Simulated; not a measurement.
# The cost of calculations on AlH3ClF

AlH3ClF has 6 atoms, and is taken here as neutral and with spin multiplicity 1. A geometry optimisation at the PBE0-D4/6-31G* level (59 basis functions) took 24 s, on 1 thread of an Intel Xeon Platinum 8259CL (Cascade Lake). Every run below took under a minute.

Neighbour distances at the start: Al–F 1.73 Å, Cl–H 1.31 Å, Al–H 1.58 Å. No bond of normal length joins AlH2F and HCl, which come within 2.18 Å. Geometry optimisation, run with an electronic-structure code. Settings: 6-31G* (59 functions). PBE0-D4 took 24 s on 1 thread of an Intel Xeon Platinum 8259CL (Cascade Lake). Result: energy −803.93117 hartree, dipole 1.01 D.

Neighbour distances at the start: Al–F 1.69 Å, Cl–H 1.33 Å, Al–H 1.57 Å. No bond of normal length joins AlH2F and HCl, which come within 2.12 Å. Geometry optimisation, run with an electronic-structure code. Settings: def2-SVP (65 functions). r²SCAN took 29 s on 1 thread of an Arm Neoverse V1. Result: energy −803.94002 hartree, dipole 1.07 D.

The PBE0-D4/6-31G* run was launched with `dft run input.yaml --threads 1 --pin off --max-ram 2048MiB --backend cpu --events-out ev --progress --plain --runs-dir out`.

Each time is the wall time of a single run on a shared host, where other jobs can slow it. The times of the program are those of a development build of December 2026. Unless noted, its times include a search for a lower state from other starts. Results belong to these settings; their convergence is not shown here.
